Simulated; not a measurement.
# How long does ωB97X take for CH8N2Si2?

CH8N2Si2 has 13 atoms, and is taken here with a charge of +1 and with spin multiplicity 2. A run at the ωB97X/aug-pcseg-2 level (422 basis functions) finished in 54 s, on 4 threads of an Intel Xeon 6975P-C (Granite Rapids).

Neighbour distances include: Si–N 1.82 to 2.02 Å, C–N 1.28 to 1.54 Å, Si–H 1.24 to 1.74 Å, N–H 0.73 Å. The geometry need not be a minimum. Single point with forces, computed with an electronic-structure code. Settings: aug-pcseg-2 (422 functions); unrestricted. ωB97X took 54 s on 4 threads of an Intel Xeon 6975P-C (Granite Rapids). Result: energy −730.88680 hartree.

Another geometry was used too. Neighbour distances include: Si–N 1.24 to 1.81 Å, C–N 1.21 to 1.57 Å, Si–H 1.34 to 1.73 Å, N–H 1.22 Å. No bond of normal length joins CH7N2Si2 and H, which come within 1.85 Å. The geometry need not be a minimum. Single point, computed with an electronic-structure code. Settings: def2-TZVP (215 functions); unrestricted. ωB97 took 9.0 s on 4 threads of an Intel Xeon 6975P-C (Granite Rapids). Result: energy −730.58331 hartree.

The ωB97X/aug-pcseg-2 run was launched with `dft run in.yaml --threads 4 --pin off --events-out ev --progress --plain --max-ram 10444MiB`.

Times are wall-clock times, each measured once on a host shared with other jobs, which makes it rough. The times of the program are those of a development build of December 2026. Unless noted, its times include a search for a lower state from other starts. The results hold for the settings shown, and need not be converged.
